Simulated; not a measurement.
# C6H5BO at 3 levels of theory: results, times and hardware

C6H5BO (SMILES Bc1cocc1C#C) has 13 atoms, and is taken here as neutral and with spin multiplicity 1. A run at the CCSD(T)/def2-SVP level (137 basis functions) needed 62 s, on 2 threads of an Intel Xeon at 2.5 GHz (Skylake/Cascade Lake).

Neighbour distances include: C–O 1.34 to 1.36 Å, C–C 1.21 to 1.47 Å, B–C 1.53 Å, C–H 1.07 to 1.09 Å. Single points, computed with an electronic-structure code. Hardware for each run: 2 threads of an Intel Xeon at 2.5 GHz (Skylake/Cascade Lake).
- MP2 (def2-TZVPP, 318 functions; 8 frozen orbitals): 36 s; energy −330.93348 hartree, correlation energy −1.24923 hartree
- CCSD(T) (def2-SVP, 137 functions; 8 frozen orbitals): 62 s; energy −330.42635 hartree, correlation energy −1.11274 hartree

No cost ratio is given, since the runs differ in settings.

Another geometry was used too. Neighbour distances include: C–O 1.33 to 1.35 Å, C–C 1.20 to 1.45 Å, B–C 1.53 Å, C–H 1.05 to 1.07 Å. Single point, run with an electronic-structure code. Settings: def2-SVP (137 functions); no search from other starts. r²SCAN-D4 took 9.1 s on 2 threads of an Intel Xeon at 2.5 GHz (Skylake/Cascade Lake). Result: energy −331.17057 hartree, HOMO–LUMO gap 3.57 eV.

The CCSD(T)/def2-SVP run was launched with `dft run input.yaml --threads 2 --pin off --max-ram 5220MiB --events-out events.jsonl --progress --plain --runs-dir runs`.

Each time is the wall time of a single run on a shared host, where other jobs can slow it. The times of the program are those of a development build of December 2026. Unless noted, its times include a search for a lower state from other starts. Results belong to these settings; their convergence is not shown here.
